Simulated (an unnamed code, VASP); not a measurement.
# K2PbO2: results and run times by method

The system is a crystal of composition K2PbO2. A relaxation of cell and atoms at the r²SCAN+rVV10 level (10 atoms, 4×4×4 k mesh) finished in 82 s in the unnamed code, on 4 threads of an Arm Neoverse V2.

Starting cell: 10 atoms, space group Cmcm, edges of 7.084, 7.084 and 5.704 Å, angles of 90°, 90° and 123.7°, 23.81 Å³ per atom. Relaxation of cell and atoms, computed with the unnamed code. Settings: plane waves to 500 eV with PAW; a 4×4×4 k mesh; no spin polarisation. r²SCAN+rVV10 took 82 s on 4 threads of an Arm Neoverse V2. Result: relaxed volume 23.08 Å³/atom, gap 0.40 eV.

The cell is the same as at the start above. Single point with forces and stress, computed with VASP 6.6.1. Settings: plane waves to 600 eV with PAW (K_sv, O, Pb_d); a 4×4×4 k mesh; no spin polarisation; PBEsol. Result: gap 0.18 eV, pressure 0.1 GPa, largest force 0.034 eV/Å.

The r²SCAN+rVV10 run was launched with `dft run input.yaml --threads 4 --pin off --max-ram 4608MiB --backend cpu --events-out ev --progress --plain --runs-dir out`.

Times are wall-clock times, each measured once on a shared host, where other jobs can slow it. The times of the unnamed code are those of a development build of December 2026. Gaps are read on the k mesh, which can miss the band edges. The results hold for the settings shown, and need not be converged.
